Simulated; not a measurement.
# What HF and r²SCAN cost for CH3GeInO

CH3GeInO has 7 atoms, and is taken here as neutral and with spin multiplicity 1. A run at the r²SCAN-D4/def2-SVP level (101 basis functions) needed 1.9 s, on 2 threads of an Arm Neoverse V1. Every run below took under ten seconds.

Neighbour distances include: In–O 2.33 Å, Ge–O 1.92 Å, Ge–C 1.96 Å, C–O 1.44 Å. No bond of normal length joins CH2GeInO and H, which come within 1.95 Å. Single points, run with an electronic-structure code. Each one ran with 2 threads of an Arm Neoverse V1.

| Method | Basis | Energy (hartree) | Wall time | Notes |
| --- | --- | --- | --- | --- |
| r²SCAN-D4 | def2-SVP (101 functions) | −2381.91328 | 1.9 s | no search from other starts; core potential |
| HF | STO-3G (58 functions) | −7847.53064 | 0.64 s |  |

No cost ratio is given, since the runs differ in settings.

The r²SCAN-D4/def2-SVP run was launched with `dft run input.yaml --threads 2 --pin off --max-ram 4350MiB --events-out events.jsonl --progress --plain --runs-dir runs`.

Times are wall-clock times, each measured once on a shared host, where other jobs can slow it. The times of the program are those of a development build of December 2026. Unless noted, its times include a search for a lower state from other starts. The results hold for the settings shown, and need not be converged.
